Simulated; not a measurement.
Timings for CH6NSi: PBE, CCSD(T) and more

CH6NSi has 9 atoms, and is taken here with a charge of −1 and with spin multiplicity 1. A run at the CCSD(T)/def2-TZVPPD level (224 basis functions) needed 1.9 min, on 2 threads of an Arm Neoverse V1. Every run below took under five minutes.

Neighbour distances: Si–N 2.07 Å, Si–C 1.97 Å, N–H 1.01 to 1.04 Å, C–H 1.10 to 1.11 Å. Single points, run with an electronic-structure code. Settings: def2-TZVPPD (224 functions). Hardware for each run: 2 threads of an Arm Neoverse V1.

Method     Energy (hartree)  Correlation energy (hartree)  HOMO–LUMO gap (eV)  Wall time  Notes
PBE-D4     −385.66053        –                             –                   7.5 s
r²SCAN-D4  −385.83679        –                             –                   16 s
B3LYP-D4   −385.96571        –                             –                   8.0 s
PBE0-D4    −385.68992        –                             1.15                6.0 s
ωB97M-V    −385.84417        –                             –                   20 s
CCSD(T)    −385.28356        −0.61748                      –                   1.9 min    7 frozen orbitals

At the same numerical settings on the same kind of machine, r²SCAN-D4 took about 2.1 times as long as PBE-D4, ωB97M-V about 2.7 times and CCSD(T) about 15 times. The highest filled level lies above zero in at least one run, where the extra charge is then held only by the finite basis. The T1 diagnostic reaches 0.097, so coupled cluster is less dependable here than usual.

The CCSD(T) run was launched with:
    dft run in.yaml --threads 2 --pin off --events-out ev --progress --plain --max-ram 4352MiB

Each time is the wall time of a single run on a host shared with other jobs, which makes it rough. The program was a development build of December 2026, and later builds may differ in speed. Unless noted, its times include a search for a lower state from other starts. Results belong to these settings; their convergence is not shown here.
